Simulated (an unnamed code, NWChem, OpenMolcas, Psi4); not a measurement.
# H2 at 20 levels of theory: results, times and hardware

H2 (SMILES [H][H]) has 2 atoms, and is taken here as neutral and with spin multiplicity 3, which need not be its ground state. A run at the full CI/cc-pVTZ level (28 basis functions) finished in 0.10 s in the unnamed code, on 1 thread of an Arm Neoverse V1.

Neighbour distances: H–H 0.75 Å. Single points, run with the unnamed code. Settings: unrestricted.

| Method | Basis | Energy (hartree) | Correlation energy (hartree) | Wall time | Hardware | Notes |
| --- | --- | --- | --- | --- | --- | --- |
| PBE | cc-pVTZ (28 functions) | −0.78967 | – | 0.40 s | 1 thread, Arm Neoverse V1 |  |
| revPBE | cc-pVTZ (28 functions) | −0.79658 | – | 0.40 s | 1 thread, Arm Neoverse V1 |  |
| r²SCAN | cc-pVTZ (28 functions) | −0.79024 | – | 0.81 s | 1 thread, Arm Neoverse V1 |  |
| HF | cc-pVTZ (28 functions) | −0.77690 | – | 0.06 s | 1 thread, Arm Neoverse V1 |  |
| HSE06 | cc-pVTZ (28 functions) | −0.78969 | – | 0.54 s | 1 thread, Arm Neoverse V1 |  |
| PBE0 | cc-pVTZ (28 functions) | −0.79001 | – | 0.38 s | 1 thread, Arm Neoverse V1 |  |
| ωB97M-V | cc-pVTZ (28 functions) | −0.77118 | – | 2.2 s | 1 thread, Arm Neoverse V1 |  |
| B2PLYP | cc-pVTZ (28 functions) | −0.77997 | – | 0.40 s | 1 thread, Arm Neoverse V1 | no frozen orbitals |
| MP2 | cc-pVTZ (28 functions) | −0.78077 | −0.00387 | 0.06 s | 1 thread, Arm Neoverse V1 | no frozen orbitals |
| RPA@PBE | cc-pVTZ (28 functions) | −0.81384 | −0.03784 | 0.44 s | 1 thread, Arm Neoverse V1 | no frozen orbitals |
| CCSD(T) | cc-pVTZ (28 functions) | −0.78219 | −0.00529 | 0.20 s | 1 thread, Arm Neoverse V1 | no frozen orbitals |
| CCSD(T) | aug-cc-pVTZ (46 functions) | −0.78612 | −0.00562 | 0.69 s | 1 thread, Intel Xeon Platinum 8488C (Sapphire Rapids) | no frozen orbitals |
| CCSDT | cc-pVTZ (28 functions) | −0.78219 | −0.00529 | 0.52 s | 1 thread, Arm Neoverse V1 | no frozen orbitals |
| CCSDT(Q) | cc-pVTZ (28 functions) | −0.78219 | −0.00529 | 0.72 s | 1 thread, Arm Neoverse V1 | no frozen orbitals |
| CCSDTQ | cc-pVTZ (28 functions) | −0.78219 | −0.00529 | 2.1 s | 1 thread, Arm Neoverse V1 | no frozen orbitals |
| full CI | cc-pVTZ (28 functions) | −0.78219 | – | 0.10 s | 1 thread, Arm Neoverse V1 | no frozen orbitals |

No ratio to PBE/cc-pVTZ is drawn for the higher levels, because of different hardware or settings or searches for a lower state.

The geometry is the same as above. Single points, computed with Psi4 1.11. Settings: aug-cc-pVTZ (46 functions); unrestricted. Each one ran with 1 thread of an AMD EPYC 9R45 (Zen 5).

| Method | Energy (hartree) | Correlation energy (hartree) | Notes |
| --- | --- | --- | --- |
| BLYP | −0.78793 | – | also forces |
| TPSS | −0.79591 | – | also forces |
| HF | −0.78050 | – | also forces |
| M06-2X | −0.78033 | – | also forces |
| MP2 | −0.78461 | −0.00411 | no frozen orbitals |
| MP3 | −0.78567 | −0.00517 | no frozen orbitals |
| CCSD(T) | −0.78612 | −0.00562 | no frozen orbitals |

On like hardware and at like settings, M06-2X took about as long as TPSS. No ratio to TPSS is drawn for MP2, MP3 or CCSD(T), since the runs differ in settings. A busy host probably lengthened the run of CCSD(T).

The geometry is the same as above. Single points, run with NWChem 7.3.0. Settings: aug-cc-pVTZ (46 functions); unrestricted. Each one ran with 1 thread of an Intel Xeon Platinum 8488C (Sapphire Rapids).

| Method | Energy (hartree) |
| --- | --- |
| PBE | −0.79588 |
| r²SCAN | −0.79531 |
| B3LYP | −0.79549 |

The geometry is the same as above. Single points, run with OpenMolcas 26.06. Settings: aug-cc-pVTZ (46 functions). Each one ran with 1 thread of an Arm Neoverse V1.

| Method | Energy (hartree) | Notes |
| --- | --- | --- |
| PBE | −0.79588 | unrestricted |
| r²SCAN | −0.79531 | unrestricted |
| HF | −0.78050 | unrestricted |
| PBE0 | −0.79524 | unrestricted |
| CCSD(T) | −0.78612 | restricted open-shell |

The full CI/cc-pVTZ run was launched with `dft run molecule.yaml --threads 1 --pin off --max-ram 2610MiB --events-out events.jsonl --progress --plain --runs-dir runs`.

Times are wall-clock times, each measured once on a host shared with other jobs, which makes it rough. The times of the unnamed code are those of a development build of December 2026. Unless noted, its times include a search for a lower state from other starts. The results hold for the settings shown, and need not be converged.
